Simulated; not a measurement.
# Li3Bi at 4 levels of theory: results, times and hardware

The system is a crystal of composition Li3Bi. A run at the HSE06 level (8 atoms, 6×6×2 k mesh) took 71 s, on 4 threads of an Intel Xeon Platinum 8488C (Sapphire Rapids). Every run below took under five minutes.

Cell: 8 atoms, space group P6_3/mmc, edges of 4.782, 4.782 and 8.508 Å, angles of 90°, 90° and 120°, 21.06 Å³ per atom. Single points with forces, stress and bands on a path, computed with an electronic-structure code. Settings: no spin polarisation. Hardware for each run: 4 threads of an Intel Xeon Platinum 8488C (Sapphire Rapids).

| Method | Basis | k mesh | Gap (eV) | Pressure (GPa) | Wall time |
| --- | --- | --- | --- | --- | --- |
| PBE | PAW, 420 eV | 6×6×4 | 0.41 | 0.2 | 3.2 s |
| r²SCAN | PAW, 500 eV | 6×6×4 | 0.79 | 0.0 | 3.1 s |
| HSE06 | PAW, 420 eV | 6×6×2 | 0.83 | −0.4 | 71 s |
| PBE0 | PAW, 420 eV | 6×6×2 | 1.40 | −0.3 | 73 s |

No ratio to PBE is drawn for r²SCAN, HSE06 or PBE0, since the runs differ in settings.

Starting cell: 8 atoms, space group P6_3/mmc, edges of 4.794, 4.794 and 8.520 Å, angles of 90°, 90° and 120°, 21.20 Å³ per atom. Relaxation of cell and atoms, run with an electronic-structure code. Settings: plane waves to 500 eV with PAW; a 6×6×4 k mesh; no spin polarisation. r²SCAN took 8.1 s on 4 threads of an Intel Xeon Platinum 8488C (Sapphire Rapids). Result: relaxed volume 21.06 Å³/atom, gap 0.79 eV.

The HSE06 run was launched with `dft run input.yaml --threads 4 --pin off --max-ram 5529MiB --backend cpu --events-out ev --progress --plain --runs-dir out`.

Times are wall-clock times, each measured once on a host shared with other jobs, which makes it rough. The times of the program are those of a development build of December 2026. Gaps are read on the k mesh, which can miss the band edges. The results hold for the settings shown, and need not be converged.
